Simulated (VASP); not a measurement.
The cost of calculations on Ba3InB3O9

The system is a periodic cell of composition Ba3InB3O9. A run at the r²SCAN level (32 atoms, 4×4×4 k mesh) took 7.7 min in VASP, on one NVIDIA H100 GPU and 4 MPI ranks on an AMD EPYC 7R13 (Zen 3). Every run below took under ten minutes.

Cell: 32 atoms, space group R-3, edges of 8.043 Å, angles of 105.7°, 13.99 Å³ per atom. Single points with forces, stress and field gradients, computed with VASP 6.6.1. Settings: a 4×4×4 k mesh; no spin polarisation. Each run used one NVIDIA H100 GPU and 4 MPI ranks on an AMD EPYC 7R13 (Zen 3).

Method  Basis                            Gap (eV)  Pressure (GPa)  Largest force (eV/Å)  Wall time
PBE     PAW (B, Ba_sv, In_d, O), 520 eV  3.72      3.2             0.365                 4.6 min
r²SCAN  PAW (B, Ba_sv, In_d, O), 580 eV  4.33      0.1             0.023                 7.7 min

No cost ratio is given, since the runs differ in settings. The time of r²SCAN includes a first step with PBE, which took 3.7 min. A busy host probably lengthened the runs of PBE and r²SCAN.

Each step of the r²SCAN run was launched with:
    mpirun -np 4 vasp_std > vasp.out

Each time is the wall time of a single run on a shared host, where other jobs can slow it. Other jobs may have used the GPU too. Gaps are read on the k mesh, which can miss the band edges. Results belong to these settings; their convergence is not shown here.
